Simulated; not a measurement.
# Si40H16Cl8 at 4 levels of theory: results, times and hardware

The system is a slab of composition Si40H16Cl8. A run at the HSE06-D3(BJ) level (64 atoms, 1×1×1 k mesh) needed 4.9 s, on one NVIDIA H100 GPU and 4 threads of an AMD EPYC 7R13 (Zen 3). Every run below took under ten seconds.

Cell: 64 atoms, edges of 10.862, 10.862 and 24.070 Å, angles of 90°. Single points, computed with an electronic-structure code. Settings: a 1×1×1 k mesh; no spin polarisation. Hardware for each run: one NVIDIA H100 GPU and 4 threads of an AMD EPYC 7R13 (Zen 3).
- PBE (plane waves to 420 eV with PAW; also forces): 1.6 s; gap 1.41 eV, largest force 0.290 eV/Å
- revPBE-D3(BJ) (plane waves to 420 eV with PAW; also forces): 1.5 s; gap 1.46 eV, largest force 0.303 eV/Å
- r²SCAN (plane waves to 500 eV with PAW; also forces): 2.9 s; gap 1.66 eV, largest force 0.484 eV/Å
- HSE06-D3(BJ) (plane waves to 420 eV with PAW): 4.9 s; gap 2.15 eV

No ratio to PBE is drawn for r²SCAN or HSE06-D3(BJ), since the runs differ in settings. The gap is 0.74 eV wider with HSE06-D3(BJ) than with PBE.

Times are wall-clock times, each measured once on a host shared with other jobs, which makes it rough. Other jobs may have used the GPU too. The times of the program are those of a development build of December 2026. Gaps lie between the cell's highest filled and lowest empty level on the k mesh. The results hold for the settings shown, and need not be converged.
